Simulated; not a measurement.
# Hf8AgO16 at 3 levels of theory: results, times and hardware

The system is a supercell of composition Hf8AgO16 with a charge of +1 per cell. A run at the HSE06 level (25 atoms, 1×1×1 shifted k mesh) took 16 s, on one NVIDIA H100 GPU and 2 threads of an AMD EPYC 7R13 (Zen 3). Every run below took under a minute.

Cell: 25 atoms, edges of 7.471, 6.784 and 7.336 Å, angles of 63.8°, 65.7° and 61.7°, 11.36 Å³ per atom. Single points with forces, computed with an electronic-structure code. Settings: no spin polarisation. Each one ran with one NVIDIA H100 GPU and 2 threads of an AMD EPYC 7R13 (Zen 3).
- PBE (plane waves to 420 eV with PAW (an earlier set); 2×2×2 shifted mesh): 5.9 s; gap 3.48 eV, largest force 0.338 eV/Å
- r²SCAN (plane waves to 500 eV with PAW (an earlier set); 1×1×1 shifted mesh): 5.5 s; gap 4.06 eV, largest force 0.202 eV/Å
- HSE06 (plane waves to 420 eV with PAW (an earlier set); 1×1×1 shifted mesh): 16 s; gap 5.20 eV, largest force 0.362 eV/Å

No ratio to PBE is drawn for r²SCAN or HSE06, since the runs differ in settings.

Each time is the wall time of a single run on a host shared with other jobs, which makes it rough. Other jobs may have used the GPU too. The program was a development build of December 2026, and later builds may differ in speed. Gaps lie between the cell's highest filled and lowest empty level on the k mesh. The 1×1×1 mesh is coarse, and a denser one would cost more. Results belong to these settings; their convergence is not shown here.
